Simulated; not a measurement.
# C2H3FGeLi2: results and run times by method

C2H3FGeLi2 has 9 atoms, and is taken here as neutral and with spin multiplicity 1. A run at the r²SCAN-D4/def2-SVP level (107 basis functions) finished in 1.8 s, on 2 threads of an Intel Xeon at 2.7 GHz. Every run below took under ten seconds.

Neighbour distances include: Ge–C 2.04 Å, Li–Ge 2.91 to 3.08 Å, C–C 1.21 Å, Li–F 1.64 Å. Single points, run with an electronic-structure code. Each run used 2 threads of an Intel Xeon at 2.7 GHz.
- r²SCAN-D4 (def2-SVP, 107 functions; no search from other starts): 1.8 s; energy −2269.35721 hartree
- HF (STO-3G, 46 functions): 0.31 s; energy −2240.95139 hartree

No ratio is drawn from the two times, since the runs differ in settings.

The r²SCAN-D4/def2-SVP run was launched with `dft run input.yaml --threads 2 --pin off --max-ram 4350MiB --events-out events.jsonl --progress --plain --runs-dir runs`.

Times are wall-clock times, each measured once on a shared host, where other jobs can slow it. The times of the program are those of a development build of December 2026. Unless noted, its times include a search for a lower state from other starts. The results hold for the settings shown, and need not be converged.
